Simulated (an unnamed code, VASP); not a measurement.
# The cost of calculations on Sn2Se2

The system is a slab of composition Sn2Se2. A run at the HSE06 level (4 atoms, 4×4×1 k mesh) finished in 84 s in the unnamed code, on one NVIDIA H100 GPU and 2 threads of an AMD EPYC 7R13 (Zen 3).

Cell: 4 atoms, edges of 4.606, 4.161 and 28.968 Å, angles of 90°. Single points with forces, stress and bands on a path, computed with the unnamed code. Settings: no spin polarisation.

| Method | Basis | k mesh | Gap (eV) | Largest force (eV/Å) | Wall time | Hardware | Notes |
| --- | --- | --- | --- | --- | --- | --- | --- |
| PBE | PAW, 420 eV | 6×6×1 | 1.54 | 0.261 | 22 s | 2 threads, AMD EPYC 7R13 (Zen 3) | also fields on a grid |
| r²SCAN | PAW, 500 eV | 6×6×1 | 1.82 | 0.003 | 33 s | 2 threads, AMD EPYC 7R13 (Zen 3) |  |
| HSE06 | PAW, 420 eV | 4×4×1 | 2.25 | 0.078 | 84 s | 1 × NVIDIA H100 + 2 threads, AMD EPYC 7R13 (Zen 3) |  |
| PBE0 | PAW, 420 eV | 4×4×1 | 2.91 | 0.078 | 1.8 min | 1 × NVIDIA H100 + 2 threads, AMD EPYC 7R13 (Zen 3) |  |

No ratio to PBE is drawn for r²SCAN, HSE06 or PBE0, since the runs differ in hardware or settings.

The cell is the same as above. Single points with forces and stress, computed with VASP 6.6.1. Settings: no spin polarisation.

| Method | Basis | k mesh | Gap (eV) | Largest force (eV/Å) | Hardware |
| --- | --- | --- | --- | --- | --- |
| PBE | PAW (Se, Sn_d), 400 eV | 4×6×1 | 1.58 | 0.283 | 1 MPI rank, Intel Xeon |
| r²SCAN | PAW (Se, Sn_d), 440 eV | 4×4×1 | 1.96 | 0.020 | 1 MPI rank, AMD EPYC (Zen 3) |
| HSE06 | PAW (Se, Sn_d), 400 eV | 4×4×1 | 2.24 | 0.077 | 1 MPI rank, Intel Xeon |

The starting cell is the same as above. Relaxation of the atoms and part of the cell, computed with the unnamed code. Settings: plane waves to 420 eV with PAW; a 4×4×1 k mesh; no spin polarisation. HSE06 took 5.7 min on one NVIDIA H100 GPU and 2 threads of an AMD EPYC 7R13 (Zen 3). Result: gap 2.28 eV.

Another structure of this composition, at the start: 4 atoms, edges of 4.397, 4.294 and 28.968 Å, angles of 90°. Relaxations of the atoms and part of the cell, run with the unnamed code. Further output: fields on a grid. Settings: a 6×6×1 k mesh; no spin polarisation. Each run used one NVIDIA H100 GPU and 2 threads of an AMD EPYC 7R13 (Zen 3).

| Method | Basis | Gap (eV) | Wall time |
| --- | --- | --- | --- |
| LDA | PAW, 420 eV | 1.47 | 74 s |
| r²SCAN | PAW, 500 eV | 1.82 | 36 s |

No cost ratio is given, since the runs differ in settings.

Each step of the HSE06 (VASP) run was launched with `mpirun -np 1 vasp_std > vasp.out`.

Each time is the wall time of a single run on a host shared with other jobs, which makes it rough. Other jobs may have used the GPU too. The times of the unnamed code are those of a development build of December 2026. Gaps lie between the cell's highest filled and lowest empty level on the k mesh. The results hold for the settings shown, and need not be converged.
